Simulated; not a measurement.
# What PBE and HSE06 cost for W17HS36

The system is a supercell of composition W17HS36 with a charge of −1 per cell. A run at the HSE06 level (54 atoms, 1×1×1 shifted k mesh) needed 9.0 min, on 8 threads of an Arm Neoverse V2, building on an earlier run. Every run below took under ten minutes.

Cell: 54 atoms, edges of 9.381, 9.381 and 12.165 Å, angles of 90°, 90° and 120°, 17.17 Å³ per atom. Single points with forces, run with an electronic-structure code. Settings: a 1×1×1 shifted k mesh; spin-polarised; total moment held. Each run used 8 threads of an Arm Neoverse V2.
- PBE (plane waves to 550 eV with PAW (an earlier set)): 36 s; gap 0.18 eV, largest force 0.019 eV/Å, net moment 2.00 μB
- r²SCAN (plane waves to 500 eV with PAW (an earlier set)): 70 s; gap 0.33 eV, largest force 0.326 eV/Å, net moment 2.00 μB
- HSE06 (plane waves to 420 eV with PAW (an earlier set); started from an earlier run; also populations, field gradients and analysis of states): 9.0 min; largest force 0.569 eV/Å

No ratio to PBE is drawn for r²SCAN or HSE06, since the runs differ in settings. At one k point in this cell, the results of HSE06 may be off.

The HSE06 run was launched with `dft run input.yaml --threads 8 --pin off --max-ram 18841MiB --backend cpu --events-out ev --progress --plain --runs-dir out`.

Each time is the wall time of a single run on a host shared with other jobs, which makes it rough. The times of the program are those of a development build of December 2026. With spin, its times can include a search for a lower state. Gaps lie between the cell's highest filled and lowest empty level on the k mesh. The 1×1×1 mesh is coarse, and a denser one would cost more. Results belong to these settings; their convergence is not shown here.
